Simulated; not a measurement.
C10H24Sn at 3 levels of theory: results, times and hardware

C10H24Sn has 35 atoms, and is taken here with a charge of +1 and with spin multiplicity 2. A run at the PBE0-D4/def2-SVP level (286 basis functions) took 98 s, on 4 threads of an Arm Neoverse V1. Every run below took under five minutes.

Neighbour distances: Sn–C 2.18 to 2.21 Å, C–C 1.53 Å, C–H 1.10 to 1.11 Å. Single points, computed with an electronic-structure code. Settings: def2-SVP (286 functions); unrestricted; no search from other starts; core potential. Each run used 4 threads of an Arm Neoverse V1.

Method   Energy (hartree)  Wall time  Notes
LDA      −605.08647        11 s       started from an earlier run
PBE-D4   −608.66997        43 s       started from an earlier run
PBE0-D4  −608.76086        98 s

No ratio to PBE-D4 is drawn for PBE0-D4, since the runs differ in settings.

The PBE0-D4 run was launched with:
    dft run in.yaml --threads 4 --pin off --events-out ev --progress --plain --max-ram 6963MiB

Times are wall-clock times, each measured once on a shared host, where other jobs can slow it. The program was a development build of December 2026, and later builds may differ in speed. Results belong to these settings; their convergence is not shown here.
